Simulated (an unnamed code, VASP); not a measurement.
# BaBe2Te3 at 2 levels of theory: results, times and hardware

The system is a crystal of composition BaBe2Te3. A relaxation of cell and atoms at the r²SCAN+rVV10 level (6 atoms, 8×8×8 k mesh) finished in 8.8 min in the unnamed code, on 2 threads of an Intel Xeon at 2.5 GHz (Skylake/Cascade Lake).

Starting cell: 6 atoms, space group Immm, edges of 7.375 Å, angles of 149.3°, 126.7° and 62.8°, 27.11 Å³ per atom. Relaxation of cell and atoms, run with the unnamed code. Settings: plane waves to 500 eV with PAW; an 8×8×8 k mesh; no spin polarisation. r²SCAN+rVV10 took 8.8 min on 2 threads of an Intel Xeon at 2.5 GHz (Skylake/Cascade Lake). Result: relaxed volume 28.40 Å³/atom, gap 0.12 eV.

The cell is the same as at the start above. Single point with forces, stress and fields on a grid, computed with VASP 6.6.1. Settings: plane waves to 600 eV with PAW (Ba_sv, Be, Te); a 6×6×6 k mesh; no spin polarisation; PBEsol with 1 MPI rank on an Intel Xeon. Result: no gap, pressure 0.5 GPa, largest force 0.042 eV/Å.

The r²SCAN+rVV10 run was launched with `dft run input.yaml --threads 2 --pin off --max-ram 2211MiB --backend cpu --events-out ev --progress --plain --runs-dir out`.

Each time is the wall time of a single run on a shared host, where other jobs can slow it. The unnamed code was a development build of December 2026, and later builds may differ in speed. Gaps are read on the k mesh, which can miss the band edges. Results belong to these settings; their convergence is not shown here.
